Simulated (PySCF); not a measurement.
# What PBE and CAM-B3LYP cost for YbH16O8

YbH16O8 has 25 atoms, and is taken here with a charge of +3 and with spin multiplicity 1. A run at the CAM-B3LYP level (225 basis functions) took 60 s in PySCF, on 4 threads of an Intel Xeon Platinum 8259CL (Cascade Lake), building on an earlier run. Every run below took under five minutes.

Neighbour distances: Yb–O 2.41 Å, O–H 0.98 Å. Single points with forces, run with PySCF 2.14.0. Settings: Yb lcecp-1-SVP with ECP59, O def2-SVP, H def2-SVP (225 functions); density fitting; 13 f electrons in the core, outside the multiplicity; started from an earlier run. Each one ran with 4 threads of an Intel Xeon Platinum 8259CL (Cascade Lake).

| Method | Energy (hartree) | HOMO–LUMO gap (eV) | Wall time |
| --- | --- | --- | --- |
| PBE | −648.99309 | 5.65 | 45 s |
| r²SCAN | −649.37131 | 6.43 | 79 s |
| CAM-B3LYP | −649.43267 | 11.08 | 60 s |
| ωB97X | −649.53004 | 13.25 | 62 s |

No ratio to PBE is drawn for r²SCAN, CAM-B3LYP or ωB97X, because of a start from an earlier run.

The CAM-B3LYP run was launched with `OMP_NUM_THREADS=4 python run.py`.

Each time is the wall time of a single run on a host shared with other jobs, which makes it rough. Results belong to these settings; their convergence is not shown here.
